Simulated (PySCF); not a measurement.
# How long does HSE06 take for C7H12?

C7H12 (SMILES C=CCC1CCC1) has 19 atoms, and is taken here as neutral and with spin multiplicity 1. A TDDFT calculation at the HSE06/def2-SVPD level (236 basis functions) took 28 s in PySCF, on 1 thread of an Intel Xeon 6975P-C (Granite Rapids). Every run below took under a minute.

Neighbour distances: C–C 1.32 to 1.54 Å, C–H 1.08 to 1.10 Å. TDDFT calculations with polarisability, computed with PySCF 2.14.0 (with in-house routines). Settings: density fitting. Each run used 1 thread of an Intel Xeon 6975P-C (Granite Rapids).
- LDA (MINI, 47 functions; 3 singlets and 2 triplets; continuum solvent, acetonitrile): 4.7 s; lowest singlet excitation 6.84 eV, HOMO–LUMO gap 6.06 eV
- HSE06 (def2-SVPD, 236 functions; 6 singlets; Tamm–Dancoff; continuum solvent, acetonitrile): 28 s; lowest singlet excitation 7.21 eV, HOMO–LUMO gap 6.96 eV
- PBE0 (def2-SVPD, 236 functions; 6 singlets and 2 triplets): 30 s; lowest singlet excitation 7.18 eV, HOMO–LUMO gap 7.75 eV

No ratio to LDA/MINI is drawn for HSE06/def2-SVPD or PBE0/def2-SVPD, since the runs differ in settings.

Each time is the wall time of a single run on a shared host, where other jobs can slow it. Results belong to these settings; their convergence is not shown here.
